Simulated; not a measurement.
# Timings for Cd9H24Se9: PBE and PBE0

Cd9H24Se9 has 42 atoms, and is taken here with a charge of −1 and with spin multiplicity 2. A run at the PBE0-D4/def2-TZVP level (936 basis functions) needed 21 s, on one NVIDIA H100 GPU and 11 threads of an AMD EPYC 7R13 (Zen 3). Every run below took under a minute.

Neighbour distances: Cd–Se 2.73 to 3.18 Å, Cd–H 1.68 to 1.69 Å, Se–H 1.47 Å. Single points, computed with an electronic-structure code. Settings: def2-TZVP (936 functions); unrestricted; no search from other starts; density fitting; core potential. Each one ran with one NVIDIA H100 GPU and 11 threads of an AMD EPYC 7R13 (Zen 3).

| Method | Energy (hartree) | Wall time | Notes |
| --- | --- | --- | --- |
| PBE-D4 | −23135.28606 | 12 s | started from an earlier run |
| PBE0-D4 | −23135.89950 | 21 s |  |

No ratio is drawn from the two times, since the runs differ in settings. The highest filled level lies above zero in at least one run, where the extra charge is then held only by the finite basis.

The PBE0-D4 run was launched with `dft run in.yaml --threads 11 --pin off --events-out ev --progress --plain --max-ram 174080MiB --backend cuda --devices 0, --max-vram 75GiB`.

Each time is the wall time of a single run on a host shared with other jobs, which makes it rough. The program was a development build of December 2026, and later builds may differ in speed. The results hold for the settings shown, and need not be converged.
